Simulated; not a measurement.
# WSeS: results and run times by method

The system is a crystal of composition WSeS. A run at the r²SCAN level (3 atoms, 12×12×12 k mesh) took 73 s, on 1 thread of an Arm Neoverse V2. Every run below took under five minutes.

Cell: 3 atoms, space group R3m, edges of 7.631 Å, angles of 24.6°, 22.60 Å³ per atom. Single points with forces and stress, computed with an electronic-structure code. Settings: a 12×12×12 k mesh; no spin polarisation. Each one ran with 1 thread of an Arm Neoverse V2.
- PBE (plane waves to 420 eV with PAW; also bands on a path, DOS, Bader charges, populations and fields on a grid): 2.5 min; gap 1.50 eV, pressure 0.0 GPa, largest force 0.002 eV/Å
- r²SCAN (plane waves to 500 eV with PAW): 73 s; gap 1.63 eV, pressure −1.8 GPa, largest force 0.332 eV/Å

No cost ratio is given, since the runs differ in settings.

The r²SCAN run was launched with `dft run input.yaml --threads 1 --pin off --max-ram 2560MiB --backend cpu --events-out ev --progress --plain --runs-dir out`.

Each time is the wall time of a single run on a host shared with other jobs, which makes it rough. The program was a development build of December 2026, and later builds may differ in speed. Gaps are read on the k mesh, which can miss the band edges. The results hold for the settings shown, and need not be converged.
